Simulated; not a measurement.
# The cost of calculations on Si18N23

The system is a supercell of composition Si18N23. A run at the HSE06 level (41 atoms, 1×1×1 shifted k mesh) finished in 12 s, on one NVIDIA H100 GPU and 4 threads of an AMD EPYC 7R13 (Zen 3). Every run below took under a minute.

Cell: 41 atoms, edges of 7.625, 7.625 and 8.731 Å, angles of 90°, 90° and 120°, 10.72 Å³ per atom. Single points with forces, populations and analysis of states, run with an electronic-structure code. Settings: a 1×1×1 shifted k mesh; spin-polarised; symmetry off.
- LDA (plane waves to 420 eV with PAW): 16 s on one NVIDIA H100 GPU and 2 threads of an AMD EPYC 7R13 (Zen 3); gap 0.48 eV, largest force 0.237 eV/Å, net moment 1.00 μB
- PBE (plane waves to 420 eV with PAW): 9.3 s on one NVIDIA H100 GPU and 2 threads of an AMD EPYC 7R13 (Zen 3); gap 0.73 eV, largest force 0.091 eV/Å, net moment 1.00 μB
- r²SCAN (plane waves to 500 eV with PAW): 19 s on one NVIDIA H100 GPU and 2 threads of an AMD EPYC 7R13 (Zen 3); gap 1.30 eV, largest force 0.472 eV/Å, net moment 1.00 μB
- HSE06 (plane waves to 420 eV with PAW): 12 s on one NVIDIA H100 GPU and 4 threads of an AMD EPYC 7R13 (Zen 3); gap 1.69 eV, largest force 0.589 eV/Å, net moment 1.00 μB
- PBE0 (plane waves to 420 eV with PAW): 43 s on one NVIDIA H100 GPU and 2 threads of an AMD EPYC 7R13 (Zen 3); gap 2.44 eV, largest force 0.612 eV/Å, net moment 1.00 μB

No ratio to PBE is drawn for r²SCAN, HSE06 or PBE0, because of different hardware or settings or searches for a lower state. The gap is 0.96 eV wider with HSE06 than with PBE.

Starting cell: 41 atoms, edges of 7.625, 7.625 and 8.731 Å, angles of 90°, 90° and 120°, 10.72 Å³ per atom. Its atoms' positions may differ from those above. Relaxation of the atoms, computed with an electronic-structure code. Further output: populations, fields on a grid and analysis of states. Settings: plane waves to 420 eV with PAW; a 1×1×1 shifted k mesh; spin-polarised; symmetry off. HSE06 took 44 s on one NVIDIA H100 GPU and 2 threads of an AMD EPYC 7R13 (Zen 3). Result: gap 1.87 eV, net moment 1.00 μB.

The HSE06 (single point) run was launched with `dft run in.yaml --threads 4 --pin off --max-ram 42750MiB --runs-dir r --events-out ev --progress --plain --backend cuda --devices 0, --max-vram 37GiB`.

Each time is the wall time of a single run on a shared host, where other jobs can slow it. Other jobs may have used the GPU too. The times of the program are those of a development build of December 2026. With spin, its times can include a search for a lower state. Gaps lie between the cell's highest filled and lowest empty level on the k mesh. The 1×1×1 mesh is coarse, and a denser one would cost more. Results belong to these settings; their convergence is not shown here.
